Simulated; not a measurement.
C6H8F2: results and run times by method

C6H8F2 (SMILES FC=C1CCCC1F) has 16 atoms, and is taken here as neutral and with spin multiplicity 1. A run at the CCSD(T)/def2-SVP level (152 basis functions) finished in 56 s, on 4 threads of an Arm Neoverse V1. Every run below took under a minute.

Neighbour distances: C–F 1.34 to 1.40 Å, C–C 1.33 to 1.54 Å, C–H 1.09 to 1.11 Å. Single points, computed with an electronic-structure code. Each run used 4 threads of an Arm Neoverse V1.

Method   Basis                       Energy (hartree)  Correlation energy (hartree)  Wall time  Notes
MP2      def2-TZVPP (360 functions)  −432.36876        −1.48315                      13 s       8 frozen orbitals
CCSD(T)  def2-SVP (152 functions)    −431.66184        −1.27934                      56 s       8 frozen orbitals

No ratio is drawn from the two times, since the runs differ in settings.

Another geometry was used too. Neighbour distances: C–F 1.34 to 1.39 Å, C–C 1.32 to 1.53 Å, C–H 1.08 to 1.09 Å. Single point, computed with an electronic-structure code. Settings: def2-SVP (152 functions); no search from other starts. r²SCAN-D4 took 2.0 s on 4 threads of an Arm Neoverse V1. Result: energy −432.56026 hartree.

The CCSD(T)/def2-SVP run was launched with:
    dft run input.yaml --threads 4 --pin off --max-ram 7830MiB --events-out events.jsonl --progress --plain --runs-dir runs

Times are wall-clock times, each measured once on a shared host, where other jobs can slow it. The program was a development build of December 2026, and later builds may differ in speed. Unless noted, its times include a search for a lower state from other starts. The results hold for the settings shown, and need not be converged.
